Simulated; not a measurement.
Timings for Mg27O26I: PBE and r²SCAN

The system is a supercell of composition Mg27O26I with a charge of +1 per cell. A run at the r²SCAN level (54 atoms, 3×3×3 k mesh) finished in 2.9 min, on 1 thread of an Arm Neoverse V1.

Starting cell: 54 atoms, edges of 8.946 Å, angles of 60°, 9.37 Å³ per atom. Relaxation of the atoms, run with an electronic-structure code. Further output: populations and field gradients. Settings: plane waves to 420 eV with PAW; a 3×3×3 k mesh; no spin polarisation. PBE took 4.4 min on 1 thread of an Arm Neoverse V1. Result: gap 4.40 eV.

Cell: 54 atoms, edges of 8.946 Å, angles of 60°, 9.37 Å³ per atom. Its atoms' positions may differ from those above. Single point with forces, stress, populations and field gradients, computed with an electronic-structure code. Settings: plane waves to 500 eV with PAW; a 3×3×3 k mesh; no spin polarisation. r²SCAN took 2.9 min on 1 thread of an Arm Neoverse V1. Result: gap 5.27 eV, largest force 0.100 eV/Å.

The r²SCAN run was launched with:
    dft run input.yaml --threads 1 --pin off --max-ram 3072MiB --backend cpu --events-out ev --progress --plain --runs-dir out

Times are wall-clock times, each measured once on a host shared with other jobs, which makes it rough. The times of the program are those of a development build of December 2026. Gaps lie between the cell's highest filled and lowest empty level on the k mesh. Results belong to these settings; their convergence is not shown here.
